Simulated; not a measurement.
# MgSiNH4OF at 2 levels of theory: results, times and hardware

MgSiNH4OF has 9 atoms, and is taken here as neutral and with spin multiplicity 1. A run at the r²SCAN-D4/def2-SVP level (98 basis functions) took 2.3 s, on 2 threads of an Arm Neoverse V1. Every run below took under ten seconds.

Neighbour distances include: Mg–Si 3.08 Å, Si–O 1.52 Å, Mg–F 1.75 Å, Si–N 1.68 Å. Single points, computed with an electronic-structure code. Hardware for each run: 2 threads of an Arm Neoverse V1.
- r²SCAN-D4 (def2-SVP, 98 functions; no search from other starts): 2.3 s; energy −721.41961 hartree
- HF (STO-3G, 37 functions): 0.16 s; energy −710.66321 hartree

No cost ratio is given, since the runs differ in settings.

The r²SCAN-D4/def2-SVP run was launched with `dft run input.yaml --threads 2 --pin off --max-ram 4350MiB --events-out events.jsonl --progress --plain --runs-dir runs`.

Each time is the wall time of a single run on a host shared with other jobs, which makes it rough. The program was a development build of December 2026, and later builds may differ in speed. Unless noted, its times include a search for a lower state from other starts. The results hold for the settings shown, and need not be converged.
